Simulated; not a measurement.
Timings for CH2AlFSi: PBE, CCSD(T) and more

CH2AlFSi has 6 atoms, and is taken here as neutral and with spin multiplicity 1. A run at the CCSD(T)/def2-TZVPP level (174 basis functions) finished in 2.5 min, on 4 threads of an Arm Neoverse N1. Every run below took under five minutes.

Neighbour distances include: Al–Si 2.85 Å, Si–F 1.23 Å, Si–C 1.94 Å, Al–C 1.98 Å. The geometry need not be a minimum. Single points with forces, run with an electronic-structure code. Settings: def2-TZVPP (174 functions). Each one ran with 4 threads of an Arm Neoverse N1.

Method        Energy (hartree)  Correlation energy (hartree)  HOMO–LUMO gap (eV)  Dipole (D)  Wall time  Notes
BLYP-D4       −670.81146        –                             –                   4.49        2.2 s
PBE-D4        −670.38694        –                             –                   4.52        2.0 s
r²SCAN-D4     −670.69855        –                             –                   4.70        4.8 s
CAM-B3LYP-D4  −670.77655        –                             –                   4.82        4.0 s
PBE0-D4       −670.43341        –                             3.44                4.74        3.1 s
ωB97M-V       −670.73735        –                             –                   4.90        11 s
CCSD(T)       −669.70439        −0.64836                      –                   –           2.5 min    12 frozen orbitals

With matching settings and hardware, r²SCAN-D4 took about 2.4 times as long as PBE-D4, ωB97M-V about 5.4 times and CCSD(T) about 78 times.

The CCSD(T) run was launched with:
    dft run in.yaml --threads 4 --pin off --events-out ev --progress --plain --max-ram 5222MiB

Times are wall-clock times, each measured once on a shared host, where other jobs can slow it. The times of the program are those of a development build of December 2026. Unless noted, its times include a search for a lower state from other starts. The results hold for the settings shown, and need not be converged.
